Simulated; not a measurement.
# How long does HSE06 take for In3Ga13N16?

The system is a periodic cell of composition In3Ga13N16. A run at the HSE06 level (128 atoms, 1×1×1 k mesh) took 66 s, on one NVIDIA GB200 GPU and 8 threads of an Arm Neoverse V2. Every run below took under five minutes.

Cell: 128 atoms, space group P1, edges of 12.979 Å, angles of 60°, 12.08 Å³ per atom. Single point with forces, populations and analysis of states, computed with an electronic-structure code. Settings: plane waves to 420 eV with PAW; a 1×1×1 k mesh; no spin polarisation. HSE06 took 66 s on one NVIDIA GB200 GPU and 8 threads of an Arm Neoverse V2. Result: gap 2.32 eV, largest force 0.173 eV/Å.

Starting cell: 128 atoms, space group P1, edges of 12.985 Å, angles of 60°, 12.10 Å³ per atom. Relaxation of the atoms and part of the cell, computed with an electronic-structure code. Further output: populations. Settings: plane waves to 420 eV with PAW; a 1×1×1 shifted k mesh; no spin polarisation. PBEsol took 8.0 s on one NVIDIA GB200 GPU and 8 threads of an Arm Neoverse V2. Result: relaxed volume 12.08 Å³/atom, gap 2.32 eV.

The HSE06 run was launched with `dft run in.yaml --threads 8 --pin off --max-ram 118750MiB --runs-dir r --events-out ev --progress --plain --backend cuda --devices 0, --max-vram 170GiB`.

Each time is the wall time of a single run on a shared host, where other jobs can slow it. Other jobs may have used the GPU too. The program was a development build of December 2026, and later builds may differ in speed. Gaps are read on the k mesh, which can miss the band edges. Results belong to these settings; their convergence is not shown here.
